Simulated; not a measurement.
# P at 3 levels of theory: results, times and hardware

The system is a periodic cell of composition P. A run at the r²SCAN level (24 atoms, 6×3×3 k mesh) needed 43 s, on 4 threads of an Intel Xeon 6975P-C (Granite Rapids). Every run below took under a minute.

Cell: 24 atoms, space group P-1, edges of 5.503, 10.884 and 11.024 Å, angles of 94.7°, 99.8° and 100.6°, 26.47 Å³ per atom. Single points with forces, stress, populations and field gradients, computed with an electronic-structure code. Settings: a 6×3×3 k mesh; no spin polarisation. Each one ran with 4 threads of an Intel Xeon 6975P-C (Granite Rapids).

| Method | Basis | Gap (eV) | Pressure (GPa) | Largest force (eV/Å) | Wall time | Notes |
| --- | --- | --- | --- | --- | --- | --- |
| LDA | PAW, 420 eV | 2.81 | −2.0 | 0.257 | 23 s | also fields on a grid |
| PBEsol | PAW, 420 eV | 2.87 | −0.8 | 0.112 | 25 s |  |
| r²SCAN | PAW, 500 eV | 3.21 | −0.6 | 0.462 | 43 s | also fields on a grid |

No ratio to LDA is drawn for r²SCAN, since the runs differ in settings.

The r²SCAN run was launched with `dft run input.yaml --threads 4 --pin off --max-ram 8192MiB --backend cpu --events-out ev --progress --plain --runs-dir out`.

Each time is the wall time of a single run on a shared host, where other jobs can slow it. The times of the program are those of a development build of December 2026. Gaps are read on the k mesh, which can miss the band edges. Results belong to these settings; their convergence is not shown here.
